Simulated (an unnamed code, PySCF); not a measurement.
What CCSD(T) cost for C3H6I2

C3H6I2 (SMILES CC(I)CI) has 11 atoms, and is taken here as neutral and with spin multiplicity 1. A run at the CCSD(T)/def2-TZVPP level (277 basis functions) took 8.0 s in the unnamed code, on one NVIDIA H100 GPU and 2 threads of an AMD EPYC 7R13 (Zen 3).

Neighbour distances: C–I 2.16 to 2.18 Å, C–C 1.50 to 1.51 Å, C–H 1.09 Å. Single points, computed with the unnamed code. Settings: core potential. Each run used one NVIDIA H100 GPU and 2 threads of an AMD EPYC 7R13 (Zen 3).

Method     Basis                       Energy (hartree)  Correlation energy (hartree)  HOMO–LUMO gap (eV)  Dipole (D)  Wall time  Notes
BLYP-D4    def2-TZVPP (277 functions)  −713.24324        –                             3.84                –           3.5 s
revPBE-D4  def2-TZVPP (277 functions)  −713.47715        –                             3.92                –           3.9 s
B97M-V     def2-TZVPP (277 functions)  −713.37385        –                             4.47                –           6.5 s
r²SCAN-D4  def2-TZVPP (277 functions)  −713.56162        –                             4.33                0.64        4.4 s      also forces
HSE06-D4   def2-TZVPP (277 functions)  −713.28005        –                             5.14                –           6.5 s
PBE0-D4    def2-TZVPP (277 functions)  −713.29100        –                             5.90                –           3.2 s
ωB97X-V    def2-TZVPP (277 functions)  −713.34369        –                             10.24               –           9.0 s
B2PLYP     def2-TZVPP (277 functions)  −712.95262        –                             –                   –           6.5 s      11 frozen orbitals
MP2        def2-QZVPP (515 functions)  −712.37334        −1.90221                      –                   –           6.5 s      11 frozen orbitals
RPA@PBE    def2-TZVPP (277 functions)  −712.52166        −2.10931                      –                   –           6.5 s      11 frozen orbitals
CCSD(T)    def2-TZVPP (277 functions)  −712.00317        −1.53984                      –                   –           8.0 s      11 frozen orbitals

No ratio to BLYP-D4/def2-TZVPP is drawn for the higher levels, because of different settings or a GPU on a shared host.

Another geometry was used too. Neighbour distances: C–I 2.20 to 2.22 Å, C–C 1.50 to 1.51 Å, C–H 1.08 to 1.09 Å. Single points, run with PySCF 2.14.0. Settings: def2-TZVPP (277 functions); density fitting; core potential. Hardware for each run: 4 threads of an Intel Xeon 6975P-C (Granite Rapids).

Method     Energy (hartree)  HOMO–LUMO gap (eV)  Dipole (D)  Notes
PBE-D4     −713.22184        3.69                0.63
r²SCAN-D4  −713.56189        4.11                0.67
ωB97M-V    −713.29726        9.76                0.62
B2PLYP     −712.95268        –                   –           11 frozen orbitals

The CCSD(T)/def2-TZVPP run was launched with:
    dft run in.yaml --threads 2 --pin off --events-out ev --progress --plain --max-ram 32768MiB --backend cuda --devices 0, --max-vram 18GiB

Times are wall-clock times, each measured once on a host shared with other jobs, which makes it rough. Other jobs may have used the GPU too. The unnamed code was a development build of December 2026, and later builds may differ in speed. Unless noted, its times include a search for a lower state from other starts. Results belong to these settings; their convergence is not shown here.
